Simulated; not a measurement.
# What PBE and PBE0 cost for CrH8O4

CrH8O4 has 13 atoms, and is taken here with a charge of +3 and with spin multiplicity 6, which need not be its ground state. A run at the PBE0-D4/def2-TZVP level (217 basis functions) finished in 4.0 s, on 4 threads of an Intel Xeon 6975P-C (Granite Rapids). Every run below took under ten seconds.

Neighbour distances: Cr–O 2.04 Å, O–H 0.97 Å. Single points, run with an electronic-structure code. Settings: def2-TZVP (217 functions); unrestricted; no search from other starts. Hardware for each run: 4 threads of an Intel Xeon 6975P-C (Granite Rapids).

| Method | Energy (hartree) | Wall time | Notes |
| --- | --- | --- | --- |
| PBE-D4 | −1348.50374 | 2.1 s | started from an earlier run |
| r²SCAN-D4 | −1348.88660 | 4.0 s | started from an earlier run |
| PBE0-D4 | −1348.50746 | 4.0 s |  |

No ratio to PBE-D4 is drawn for r²SCAN-D4 or PBE0-D4, because of different settings or a start from an earlier run.

The PBE0-D4 run was launched with `dft run in.yaml --threads 4 --pin off --events-out ev --progress --plain --max-ram 8704MiB`.

Each time is the wall time of a single run on a host shared with other jobs, which makes it rough. The program was a development build of December 2026, and later builds may differ in speed. Results belong to these settings; their convergence is not shown here.
